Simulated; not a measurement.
# W23BiS47 at 3 levels of theory: results, times and hardware

The system is a supercell of composition W23BiS47 with a charge of +1 per cell. A run at the HSE06 level (71 atoms, 1×1×1 shifted k mesh) finished in 77 s, on one NVIDIA H100 GPU and 4 threads of an AMD EPYC 7R13 (Zen 3), building on an earlier run. Every run below took under five minutes.

Cell: 71 atoms, edges of 10.833, 10.833 and 12.165 Å, angles of 90°, 90° and 120°, 17.41 Å³ per atom. Single points with forces, run with an electronic-structure code. Settings: spin-polarised; total moment held. Each one ran with one NVIDIA H100 GPU and 4 threads of an AMD EPYC 7R13 (Zen 3).
- PBE (plane waves to 420 eV with PAW (an earlier set); 2×2×2 shifted mesh; started from an earlier run; also populations, field gradients and analysis of states): 26 s; no gap, largest force 0.191 eV/Å, net moment 2.00 μB
- r²SCAN (plane waves to 500 eV with PAW (an earlier set); 2×2×2 shifted mesh): 15 s; no gap, largest force 0.393 eV/Å, net moment 2.00 μB
- HSE06 (plane waves to 420 eV with PAW (an earlier set); 1×1×1 shifted mesh; started from an earlier run; also populations, field gradients and analysis of states): 77 s; largest force 0.563 eV/Å

No ratio to PBE is drawn for r²SCAN or HSE06, since the runs differ in settings. At one k point in this cell, the results of HSE06 may be off.

Each time is the wall time of a single run on a host shared with other jobs, which makes it rough. Other jobs may have used the GPU too. The times of the program are those of a development build of December 2026. With spin, its times can include a search for a lower state. The results hold for the settings shown, and need not be converged.
